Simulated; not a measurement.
# Mo31CuS63 at 3 levels of theory: results, times and hardware

The system is a supercell of composition Mo31CuS63. A run at the HSE06 level (95 atoms, 1×1×1 shifted k mesh) finished in 2.7 min, on one NVIDIA H100 GPU and 4 threads of an AMD EPYC 7R13 (Zen 3), building on an earlier run. Every run below took under five minutes.

Cell: 95 atoms, edges of 12.489, 12.489 and 12.083 Å, angles of 90°, 90° and 120°, 17.18 Å³ per atom. Single points with forces, computed with an electronic-structure code. Settings: spin-polarised; total moment held. Each run used one NVIDIA H100 GPU and 4 threads of an AMD EPYC 7R13 (Zen 3).
- PBE (plane waves to 420 eV with PAW (an earlier set); 2×2×2 shifted mesh; started from an earlier run; also populations, field gradients and analysis of states): 42 s; gap 0.19 eV, largest force 0.100 eV/Å, net moment 1.00 μB
- r²SCAN (plane waves to 500 eV with PAW (an earlier set); 1×1×1 shifted mesh): 9.7 s; gap 0.37 eV, largest force 0.303 eV/Å, net moment 1.00 μB
- HSE06 (plane waves to 420 eV with PAW (an earlier set); 1×1×1 shifted mesh; started from an earlier run; also populations, field gradients and analysis of states): 2.7 min; largest force 0.596 eV/Å

No ratio to PBE is drawn for r²SCAN or HSE06, since the runs differ in settings. At one k point in this cell, the results of HSE06 may be off.

Each time is the wall time of a single run on a host shared with other jobs, which makes it rough. Other jobs may have used the GPU too. The program was a development build of December 2026, and later builds may differ in speed. With spin, its times can include a search for a lower state. Gaps lie between the cell's highest filled and lowest empty level on the k mesh. Results belong to these settings; their convergence is not shown here.
